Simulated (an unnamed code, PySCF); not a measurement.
# The cost of calculations on C2H6N

C2H6N (SMILES CC[NH-]) has 9 atoms, and is taken here with a charge of −1 and with spin multiplicity 1. A run at the CCSD(T)/def2-TZVPPD level (213 basis functions) needed 67 s in the unnamed code, on 2 threads of an Arm Neoverse V2.

Neighbour distances: C–N 1.41 Å, C–C 1.53 Å, N–H 1.02 Å, C–H 1.10 to 1.13 Å. Single points, computed with the unnamed code. Settings: def2-TZVPPD (213 functions). Hardware for each run: 2 threads of an Arm Neoverse V2.

| Method | Energy (hartree) | Correlation energy (hartree) | HOMO–LUMO gap (eV) | Wall time | Notes |
| --- | --- | --- | --- | --- | --- |
| PBE-D4 | −134.40254 | – | – | 2.6 s |  |
| r²SCAN-D4 | −134.49163 | – | – | 3.7 s |  |
| B3LYP-D4 | −134.59422 | – | – | 2.9 s |  |
| PBE0-D4 | −134.41269 | – | 2.86 | 2.7 s |  |
| ωB97M-V | −134.50009 | – | – | 8.5 s |  |
| CCSD(T) | −134.29187 | −0.65210 | – | 67 s | 3 frozen orbitals |

With matching settings and hardware, r²SCAN-D4 took about 1.4 times as long as PBE-D4, ωB97M-V about 3.3 times and CCSD(T) about 26 times. The highest filled level lies above zero in at least one run, where the extra charge is then held only by the finite basis.

Another geometry was used too. Neighbour distances: C–N 1.41 Å, C–C 1.55 Å, N–H 1.03 Å, C–H 1.10 to 1.14 Å. Single points, computed with PySCF 2.14.0 (with in-house routines). Settings: ma-def2-TZVP (141 functions); density fitting. Each run used 1 thread of an Arm Neoverse V2.

| Method | Energy (hartree) | HOMO–LUMO gap (eV) |
| --- | --- | --- |
| PBE-D3(BJ) | −134.40606 | 1.22 |
| r²SCAN-D3(BJ) | −134.49276 | 1.53 |
| HF | −133.63745 | 6.25 |
| PBE0-D3(BJ) | −134.41309 | 2.46 |

The highest filled level lies above zero in at least one run, where the extra charge is then held only by the finite basis.

The CCSD(T)/def2-TZVPPD run was launched with `dft run in.yaml --threads 2 --pin off --events-out ev --progress --plain --max-ram 4352MiB`.

Each time is the wall time of a single run on a shared host, where other jobs can slow it. The times of the unnamed code are those of a development build of December 2026. Unless noted, its times include a search for a lower state from other starts. Results belong to these settings; their convergence is not shown here.
